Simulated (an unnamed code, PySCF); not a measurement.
C4H10F2Si: results and run times by method

C4H10F2Si has 17 atoms, and is taken here as neutral and with spin multiplicity 1. A run at the CCSD(T)/def2-SVP level (152 basis functions) finished in 59 s in the unnamed code, on 4 threads of an Intel Xeon at 2.5 GHz, building on an earlier run.

Neighbour distances: Si–F 1.63 Å, Si–C 1.86 Å, C–C 1.53 Å, C–H 1.10 Å. Single points, run with the unnamed code. Settings: no search from other starts. Hardware for each run: 4 threads of an Intel Xeon at 2.5 GHz.

Method     Basis                      Energy (hartree)  Correlation energy (hartree)  HOMO–LUMO gap (eV)  Dipole (D)  Wall time  Notes
PBE-D4     def2-TZVP (283 functions)  −647.38995        –                             6.94                –           8.0 s      started from an earlier run
r²SCAN-D4  def2-TZVP (283 functions)  −647.74532        –                             7.88                2.40        16 s       started from an earlier run; also forces
HF         STO-3G (49 functions)      −637.22104        –                             21.86               –           0.71 s
PBE0-D4    def2-TZVP (283 functions)  −647.44906        –                             9.11                –           13 s       started from an earlier run
ωB97M-V    def2-TZVP (283 functions)  −647.78720        –                             12.77               –           25 s       started from an earlier run
ωB97X-V    def2-TZVP (283 functions)  −647.79437        –                             13.35               –           23 s       started from an earlier run
MP2        def2-TZVP (283 functions)  −646.72550        −1.29395                      –                   –           14 s       11 frozen orbitals; started from an earlier run
RPA@PBE    def2-TZVP (283 functions)  −647.43711        −2.08296                      –                   –           19 s       11 frozen orbitals; started from an earlier run
CCSD(T)    def2-SVP (152 functions)   −646.03034        −1.13514                      –                   –           59 s       11 frozen orbitals; started from an earlier run

No ratio to PBE-D4/def2-TZVP is drawn for the higher levels, because of different settings or a start from an earlier run.

Neighbour distances: Si–F 1.63 Å, Si–C 1.86 Å, C–C 1.53 Å, C–H 1.10 Å. NMR calculations, run with PySCF 2.14.0 (with in-house routines). Settings: pcSseg-1 (176 functions); density fitting. Each one ran with 1 thread of an Intel Xeon at 2.7 GHz.

Method  Mean C shielding (ppm)  Mean H shielding (ppm)  HOMO–LUMO gap (eV)  Notes
KT2     174.7                   30.31                   7.11
PBE0    177.1                   30.42                   9.41                also field gradients and fields on a grid

The CCSD(T)/def2-SVP run was launched with:
    dft run in.yaml --threads 4 --pin off --events-out ev --progress --plain --max-ram 4787MiB

Times are wall-clock times, each measured once on a host shared with other jobs, which makes it rough. The times of the unnamed code are those of a development build of December 2026. Results belong to these settings; their convergence is not shown here.
